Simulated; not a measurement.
# The cost of calculations on CH7FNPSi

CH7FNPSi (SMILES FC[SiH2]NP) has 12 atoms, and is taken here as neutral and with spin multiplicity 3, which need not be its ground state. A run at the B2GP-PLYP/def2-SVP level (113 basis functions) finished in 14 s, on 4 threads of an Arm Neoverse V2. Every run below took under a minute.

Neighbour distances include: P–N 1.70 Å, Si–N 1.73 Å, Si–C 1.89 Å, C–F 1.39 Å. Single points with forces, computed with an electronic-structure code. Settings: unrestricted. Each run used 4 threads of an Arm Neoverse V2.
- B97M-V (STO-3G, 40 functions): 31 s; energy −817.53815 hartree, dipole 1.10 D
- B2GP-PLYP (def2-SVP, 113 functions; 13 frozen orbitals): 14 s; energy −826.61982 hartree

No ratio is drawn from the two times, since the runs differ in settings.

The B2GP-PLYP/def2-SVP run was launched with `dft run in.yaml --threads 4 --pin off --events-out ev --progress --plain --max-ram 10444MiB`.

Each time is the wall time of a single run on a shared host, where other jobs can slow it. The times of the program are those of a development build of December 2026. Unless noted, its times include a search for a lower state from other starts. Results belong to these settings; their convergence is not shown here.
